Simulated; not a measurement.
# C2H8AuP at 11 levels of theory: results, times and hardware

C2H8AuP has 12 atoms, and is taken here as neutral and with spin multiplicity 1. A run at the CCSD(T)/def2-TZVP level (187 basis functions) finished in 92 s, on 4 threads of an Arm Neoverse V2, building on an earlier run. Every run below took under five minutes.

Neighbour distances include: Au–P 2.34 Å, C–P 1.84 Å, Au–H 1.61 Å, P–H 1.42 Å. Single points, computed with an electronic-structure code. Settings: def2-TZVP (187 functions); no search from other starts; core potential; started from an earlier run. Each run used 4 threads of an Arm Neoverse V2.

| Method | Energy (hartree) | Correlation energy (hartree) | HOMO–LUMO gap (eV) | Wall time | Notes |
| --- | --- | --- | --- | --- | --- |
| LDA | −555.95873 | – | 4.52 | 1.1 s |  |
| PBE-D4 | −557.97045 | – | 4.50 | 1.6 s |  |
| B97M-V | −558.09268 | – | 4.56 | 8.0 s |  |
| r²SCAN-D4 | −558.18323 | – | 5.00 | 3.0 s |  |
| HF | −555.98596 | – | 10.84 | 1.1 s |  |
| BHLYP-D4 | −558.00736 | – | 7.76 | 2.8 s |  |
| r²SCANh-D4 | −558.15353 | – | 5.63 | 4.2 s |  |
| ωB97X-V | −558.08389 | – | 10.15 | 7.5 s |  |
| PBE-QIDH | −557.66889 | – | – | 4.7 s | 7 frozen orbitals |
| RPA@PBE | −557.39106 | −1.46367 | – | 4.6 s | 7 frozen orbitals |
| CCSD(T) | −556.99517 | −1.00920 | – | 92 s | 7 frozen orbitals |

No ratio to PBE-D4 is drawn for the higher levels, because of a start from an earlier run.

The CCSD(T) run was launched with `dft run in.yaml --threads 4 --pin off --events-out ev --progress --plain --max-ram 3916MiB`.

Times are wall-clock times, each measured once on a shared host, where other jobs can slow it. The program was a development build of December 2026, and later builds may differ in speed. The results hold for the settings shown, and need not be converged.
